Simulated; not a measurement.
# How long does HSE06 take for Ga65P63?

The system is a supercell of composition Ga65P63 with a charge of +1 per cell. A run at the HSE06 level (128 atoms, 1×1×1 shifted k mesh) finished in 6.1 min, on one NVIDIA H100 GPU and 4 threads of an AMD EPYC 7R13 (Zen 3), building on an earlier run.

Cell: 128 atoms, edges of 15.420 Å, angles of 60°, 20.25 Å³ per atom. Single points with forces, computed with an electronic-structure code. Settings: spin-polarised; total moment held. Each run used one NVIDIA H100 GPU and 4 threads of an AMD EPYC 7R13 (Zen 3).
- PBE (plane waves to 420 eV with PAW (an earlier set); 2×2×2 shifted mesh; started from an earlier run; also populations, field gradients and analysis of states): 98 s; no gap, largest force 0.548 eV/Å, net moment 1.00 μB
- r²SCAN (plane waves to 500 eV with PAW (an earlier set); 2×2×2 shifted mesh): 36 s; gap 0.05 eV, largest force 0.394 eV/Å, net moment 1.00 μB
- HSE06 (plane waves to 420 eV with PAW (an earlier set); 1×1×1 shifted mesh; started from an earlier run; also populations, field gradients and analysis of states): 6.1 min; largest force 0.414 eV/Å

No ratio to PBE is drawn for r²SCAN or HSE06, since the runs differ in settings. At one k point in this cell, the results of HSE06 may be off.

Each time is the wall time of a single run on a host shared with other jobs, which makes it rough. Other jobs may have used the GPU too. The program was a development build of December 2026, and later builds may differ in speed. With spin, its times can include a search for a lower state. Gaps lie between the cell's highest filled and lowest empty level on the k mesh. Results belong to these settings; their convergence is not shown here.
